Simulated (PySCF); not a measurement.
# Timings for C7H11O2Pm: BP86 and TPSS

C7H11O2Pm has 21 atoms, and is taken here as neutral and with spin multiplicity 1. A run at the TPSS level (214 basis functions) finished in 36 s in PySCF, on 4 threads of an Arm Neoverse V1, building on an earlier run. Every run below took under a minute.

Neighbour distances include: Pm–O 2.11 Å, Pm–C 2.77 to 2.78 Å, C–O 1.38 Å, C–C 1.41 to 1.42 Å. Single points with forces, run with PySCF 2.14.0. Settings: Pm lcecp-1-SVP with ECP50, C def2-SVP, H def2-SVP, O def2-SVP (214 functions); density fitting; 4 f electrons in the core, outside the multiplicity; started from an earlier run. Hardware for each run: 4 threads of an Arm Neoverse V1.

| Method | Energy (hartree) | HOMO–LUMO gap (eV) | Dipole (D) | Wall time |
| --- | --- | --- | --- | --- |
| BP86 | −457.80160 | 3.41 | 0.66 | 21 s |
| TPSS | −457.83138 | 3.58 | 0.59 | 36 s |

No ratio is drawn from the two times, because of a start from an earlier run.

The TPSS run was launched with `OMP_NUM_THREADS=4 python run.py`.

Each time is the wall time of a single run on a shared host, where other jobs can slow it. Results belong to these settings; their convergence is not shown here.
